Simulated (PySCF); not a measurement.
# Timings for C4H7NSi: M06-2X and PBE0

C4H7NSi (SMILES C#C[SiH2]C=NC) has 13 atoms, and is taken here as neutral and with spin multiplicity 1. An NMR calculation at the PBE0/pcSseg-1 level (144 basis functions) finished in 34 s in PySCF, on 1 thread of an Intel Xeon at 2.7 GHz.

Neighbour distances include: Si–C 1.85 to 1.91 Å, C–N 1.26 to 1.42 Å, C–C 1.20 Å, Si–H 1.47 Å. NMR calculation with field gradients and fields on a grid, computed with PySCF 2.14.0 (with in-house routines). Settings: pcSseg-1 (144 functions); density fitting. PBE0 took 34 s on 1 thread of an Intel Xeon at 2.7 GHz. Result: mean C shielding 83.4 ppm, mean H shielding 27.13 ppm, HOMO–LUMO gap 5.80 eV.

Another geometry was used too. Neighbour distances include: Si–C 1.83 to 1.91 Å, C–N 1.27 to 1.43 Å, C–C 1.22 Å, Si–H 1.49 Å. Single point, run with PySCF 2.14.0 (with in-house routines). Settings: ma-def2-SVP (147 functions); density fitting. M06-2X took 19 s on 1 thread of an Intel Xeon at 2.7 GHz. Result: energy −500.42432 hartree, HOMO–LUMO gap 8.00 eV, dipole 1.28 D.

Times are wall-clock times, each measured once on a shared host, where other jobs can slow it. Results belong to these settings; their convergence is not shown here.
